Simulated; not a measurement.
# The cost of calculations on TaSi6

TaSi6 has 7 atoms, and is taken here as neutral and with spin multiplicity 2. A run at the r²SCAN50/def2-mTZVP level (168 basis functions) took 59 s, on 4 threads of an Arm Neoverse V2.

Neighbour distances: Ta–Si 2.47 to 3.06 Å, Si–Si 2.37 to 2.70 Å. Single point with forces, run with an electronic-structure code. Settings: def2-SVP (140 functions); unrestricted; core potential. r²SCAN-D3(BJ)-ATM took 47 s on 4 threads of an Arm Neoverse V2. Result: energy −1793.25250 hartree, dipole 4.60 D.

Another geometry was used too. Neighbour distances: Ta–Si 2.47 to 3.00 Å, Si–Si 2.32 to 2.75 Å. The geometry need not be a minimum. Single point, computed with an electronic-structure code. Settings: def2-mTZVP (168 functions); unrestricted; no search from other starts; core potential. r²SCAN50 took 59 s on 4 threads of an Arm Neoverse V2. Result: energy −1793.60213 hartree.

The r²SCAN50/def2-mTZVP run was launched with `dft run in.yaml --threads 4 --pin off --events-out ev --progress --plain --max-ram 4787MiB`.

Each time is the wall time of a single run on a host shared with other jobs, which makes it rough. The times of the program are those of a development build of December 2026. Unless noted, its times include a search for a lower state from other starts. The results hold for the settings shown, and need not be converged.
